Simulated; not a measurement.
# TaAs3: results and run times by method

The system is a crystal of composition TaAs3. A run at the r²SCAN level (4 atoms, 10×10×6 k mesh) took 21 s, on 1 thread of an Intel Xeon 6975P-C (Granite Rapids). Every run below took under a minute.

Cell: 4 atoms, space group P4mm, edges of 3.587, 3.587 and 7.018 Å, angles of 90°, 22.58 Å³ per atom. Single points with forces and stress, run with an electronic-structure code. Settings: a 10×10×6 k mesh; no spin polarisation. Hardware for each run: 1 thread of an Intel Xeon 6975P-C (Granite Rapids).

| Method | Basis | Gap (eV) | Pressure (GPa) | Largest force (eV/Å) | Wall time | Notes |
| --- | --- | --- | --- | --- | --- | --- |
| PBE | PAW, 420 eV | none | 0.0 | 0.000 | 53 s | also bands on a path, DOS, Bader charges, populations and fields on a grid |
| r²SCAN | PAW, 500 eV | none | −2.1 | 0.099 | 21 s |  |

No ratio is drawn from the two times, since the runs differ in settings.

The r²SCAN run was launched with `dft run input.yaml --threads 1 --pin off --max-ram 2560MiB --backend cpu --events-out ev --progress --plain --runs-dir out`.

Times are wall-clock times, each measured once on a host shared with other jobs, which makes it rough. The program was a development build of December 2026, and later builds may differ in speed. The results hold for the settings shown, and need not be converged.
